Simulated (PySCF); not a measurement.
# How long does PBE0 take for C5H9FS?

C5H9FS (SMILES FC1CCCCS1) has 16 atoms, and is taken here as neutral and with spin multiplicity 1. An NMR calculation at the PBE0/pcSseg-1 level (171 basis functions) needed 21 s in PySCF, on 1 thread of an Arm Neoverse V1.

Neighbour distances: C–S 1.83 Å, C–F 1.36 Å, C–C 1.53 Å, C–H 1.09 to 1.10 Å. Single points, run with PySCF 2.14.0 (with in-house routines). Settings: pcSseg-1 (171 functions); density fitting; continuum solvent, chloroform. Hardware for each run: 1 thread of an Arm Neoverse V1.
- PBE: 11 s; energy −693.39869 hartree, HOMO–LUMO gap 4.95 eV, dipole 3.81 D
- HF: 4.1 s; energy −691.46576 hartree, HOMO–LUMO gap 13.70 eV, dipole 4.40 D

Another geometry was used too. Neighbour distances: C–S 1.81 to 1.82 Å, C–F 1.38 Å, C–C 1.52 to 1.53 Å, C–H 1.10 Å. NMR calculation with field gradients, run with PySCF 2.14.0 (with in-house routines). Settings: pcSseg-1 (171 functions); density fitting. PBE0 took 21 s on 1 thread of an Arm Neoverse V1. Result: mean C shielding 142.6 ppm, mean H shielding 28.95 ppm, HOMO–LUMO gap 7.72 eV.

Times are wall-clock times, each measured once on a shared host, where other jobs can slow it. Results belong to these settings; their convergence is not shown here.
